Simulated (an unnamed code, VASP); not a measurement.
# The cost of calculations on Cs3InF6

The system is a crystal of composition Cs3InF6. A relaxation of cell and atoms at the r²SCAN+rVV10 level (10 atoms, 4×4×4 k mesh) took 32 s in the unnamed code, on 4 threads of an Arm Neoverse V2.

Starting cell: 10 atoms, space group Fm-3m, edges of 6.850 Å, angles of 60°, 22.73 Å³ per atom. Relaxation of cell and atoms, computed with the unnamed code. Further output: fields on a grid. Settings: plane waves to 500 eV with PAW; a 4×4×4 k mesh; no spin polarisation. r²SCAN+rVV10 took 32 s on 4 threads of an Arm Neoverse V2. Result: relaxed volume 22.44 Å³/atom, gap 6.00 eV.

The cell is the same as at the start above. Single point with forces and stress, computed with VASP 6.6.1. Settings: plane waves to 600 eV with PAW (Cs_sv, F, In_d); a 4×4×4 k mesh; no spin polarisation; PBEsol. Result: gap 5.14 eV, pressure 0.0 GPa, largest force 0.057 eV/Å.

The r²SCAN+rVV10 run was launched with `dft run input.yaml --threads 4 --pin off --max-ram 4608MiB --backend cpu --events-out ev --progress --plain --runs-dir out`.

Each time is the wall time of a single run on a host shared with other jobs, which makes it rough. The times of the unnamed code are those of a development build of December 2026. Gaps are read on the k mesh, which can miss the band edges. The results hold for the settings shown, and need not be converged.
